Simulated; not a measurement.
# Timings for C5H7NO: r²SCAN, CCSD(T) and more

C5H7NO (SMILES Cc1cc(O)c[nH]1) has 14 atoms, and is taken here as neutral and with spin multiplicity 1. A run at the CCSD(T)/def2-SVP level (133 basis functions) needed 69 s, on 2 threads of an Intel Xeon at 2.5 GHz (Skylake/Cascade Lake). Every run below took under five minutes.

Neighbour distances include: C–O 1.36 Å, C–N 1.37 to 1.39 Å, C–C 1.39 to 1.49 Å, O–H 0.97 Å. Single points, run with an electronic-structure code. Each run used 2 threads of an Intel Xeon at 2.5 GHz (Skylake/Cascade Lake).
- MP2 (def2-TZVPP, 315 functions; 7 frozen orbitals): 32 s; energy −324.08201 hartree, correlation energy −1.25406 hartree
- CCSD(T) (def2-SVP, 133 functions; 7 frozen orbitals): 69 s; energy −323.56417 hartree, correlation energy −1.10068 hartree

No cost ratio is given, since the runs differ in settings.

Another geometry was used too. Neighbour distances include: C–O 1.37 Å, C–N 1.36 to 1.37 Å, C–C 1.37 to 1.49 Å, O–H 0.96 Å. Single point, computed with an electronic-structure code. Settings: def2-SVP (133 functions); no search from other starts. r²SCAN-D4 took 5.1 s on 2 threads of an Intel Xeon at 2.5 GHz (Skylake/Cascade Lake). Result: energy −324.28531 hartree, HOMO–LUMO gap 5.11 eV.

The CCSD(T)/def2-SVP run was launched with `dft run input.yaml --threads 2 --pin off --max-ram 5220MiB --events-out events.jsonl --progress --plain --runs-dir runs`.

Each time is the wall time of a single run on a host shared with other jobs, which makes it rough. The program was a development build of December 2026, and later builds may differ in speed. Unless noted, its times include a search for a lower state from other starts. Results belong to these settings; their convergence is not shown here.
